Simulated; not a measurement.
# MgIn31O48: results and run times by method

The system is a supercell of composition MgIn31O48 with a charge of +1 per cell. A run at the r²SCAN level (80 atoms, 1×1×1 k mesh) needed 9.4 s, on one NVIDIA H100 GPU and 4 threads of an AMD EPYC 7R13 (Zen 3).

Cell: 80 atoms, edges of 10.289 Å, angles of 90°, 13.61 Å³ per atom. Single points with forces, run with an electronic-structure code. Settings: a 1×1×1 k mesh; no spin polarisation. Each one ran with one NVIDIA H100 GPU and 4 threads of an AMD EPYC 7R13 (Zen 3).
- PBE (plane waves to 420 eV with PAW (an earlier set); started from an earlier run): 3.3 s; no gap, largest force 0.009 eV/Å
- r²SCAN (plane waves to 500 eV with PAW (an earlier set)): 9.4 s; no gap, largest force 0.203 eV/Å

No cost ratio is given, since the runs differ in settings.

Each time is the wall time of a single run on a host shared with other jobs, which makes it rough. Other jobs may have used the GPU too. The times of the program are those of a development build of December 2026. The 1×1×1 mesh is coarse, and a denser one would cost more. The results hold for the settings shown, and need not be converged.
